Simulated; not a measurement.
# How long does PBE0 take for C21H18N2?

C21H18N2 (SMILES CN(C)c1ccc(-c2ccc(-c3ccc(C#N)cc3)cc2)cc1) has 41 atoms, and is taken here as neutral and with spin multiplicity 3, which need not be its ground state. A run at the PBE0-D4/def2-TZVP level (821 basis functions) finished in 13 s, on one NVIDIA H100 GPU and 2 threads of an AMD EPYC 7R13 (Zen 3).

Neighbour distances: C–N 1.17 to 1.45 Å, C–C 1.39 to 1.48 Å, C–H 1.10 to 1.11 Å. Single points, run with an electronic-structure code. Settings: def2-TZVP (821 functions); unrestricted; no search from other starts; density fitting. Each run used one NVIDIA H100 GPU and 2 threads of an AMD EPYC 7R13 (Zen 3).

| Method | Energy (hartree) | Wall time | Notes |
| --- | --- | --- | --- |
| PBE-D4 | −919.68123 | 8.0 s | started from an earlier run |
| PBE0-D4 | −919.73131 | 13 s |  |

No ratio is drawn from the two times, since the runs differ in settings.

The PBE0-D4 run was launched with `dft run in.yaml --threads 2 --pin off --events-out ev --progress --plain --max-ram 22528MiB --backend cuda --devices 0, --max-vram 18GiB`.

Each time is the wall time of a single run on a host shared with other jobs, which makes it rough. Other jobs may have used the GPU too. The times of the program are those of a development build of December 2026. Results belong to these settings; their convergence is not shown here.
